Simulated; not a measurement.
# Timings for CBFS: HF and r²SCAN

CBFS (SMILES F[C+]=[B-]=S) has 4 atoms, and is taken here as neutral and with spin multiplicity 1. A run at the r²SCAN-D4/def2-SVP level (60 basis functions) finished in 6.9 s, on 2 threads of an Arm Neoverse V1. Every run below took under ten seconds.

Neighbour distances: B–S 1.67 Å, C–F 1.30 Å, B–C 1.36 Å. Single points, run with an electronic-structure code. Each run used 2 threads of an Arm Neoverse V1.

| Method | Basis | Energy (hartree) | Wall time | Notes |
| --- | --- | --- | --- | --- |
| r²SCAN-D4 | def2-SVP (60 functions) | −560.49185 | 6.9 s | no search from other starts |
| HF | STO-3G (24 functions) | −552.83360 | 0.93 s |  |

No cost ratio is given, since the runs differ in settings.

The r²SCAN-D4/def2-SVP run was launched with `dft run input.yaml --threads 2 --pin off --max-ram 4350MiB --events-out events.jsonl --progress --plain --runs-dir runs`.

Times are wall-clock times, each measured once on a host shared with other jobs, which makes it rough. The program was a development build of December 2026, and later builds may differ in speed. Unless noted, its times include a search for a lower state from other starts. The results hold for the settings shown, and need not be converged.
